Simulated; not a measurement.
# La4Cu4SeS3O4 at 4 levels of theory: results, times and hardware

The system is a crystal of composition La4Cu4SeS3O4. A run at the HSE06 level (16 atoms, 4×4×2 k mesh) needed 2.7 min, on one NVIDIA H100 GPU and 2 threads of an AMD EPYC 7R13 (Zen 3).

Cell: 16 atoms, space group P4mm, edges of 5.661, 5.661 and 8.598 Å, angles of 90°, 17.22 Å³ per atom. Single points with forces, stress and bands on a path, run with an electronic-structure code. Settings: no spin polarisation. Hardware for each run: one NVIDIA H100 GPU and 2 threads of an AMD EPYC 7R13 (Zen 3).

| Method | Basis | k mesh | Gap (eV) | Pressure (GPa) | Largest force (eV/Å) | Wall time | Notes |
| --- | --- | --- | --- | --- | --- | --- | --- |
| PBE | PAW, 420 eV | 4×4×4 | 1.60 | 1.3 | 0.158 | 17 s |  |
| r²SCAN | PAW, 500 eV | 4×4×4 | 1.91 | 0.0 | 0.001 | 19 s | also fields on a grid |
| HSE06 | PAW, 420 eV | 4×4×2 | 2.85 | 0.2 | 0.317 | 2.7 min |  |
| PBE0 | PAW, 420 eV | 4×4×2 | 3.56 | 0.2 | 0.293 | 3.0 min |  |

No ratio to PBE is drawn for r²SCAN, HSE06 or PBE0, since the runs differ in settings.

Starting cell: 16 atoms, space group P4mm, edges of 5.686, 5.686 and 8.624 Å, angles of 90°, 17.43 Å³ per atom. Relaxation of cell and atoms, run with an electronic-structure code. Further output: fields on a grid. Settings: plane waves to 500 eV with PAW; a 4×4×4 k mesh; no spin polarisation. r²SCAN took 35 s on one NVIDIA H100 GPU and 2 threads of an AMD EPYC 7R13 (Zen 3). Result: relaxed volume 17.22 Å³/atom, gap 1.91 eV.

Each time is the wall time of a single run on a host shared with other jobs, which makes it rough. Other jobs may have used the GPU too. The program was a development build of December 2026, and later builds may differ in speed. Gaps are read on the k mesh, which can miss the band edges. Results belong to these settings; their convergence is not shown here.
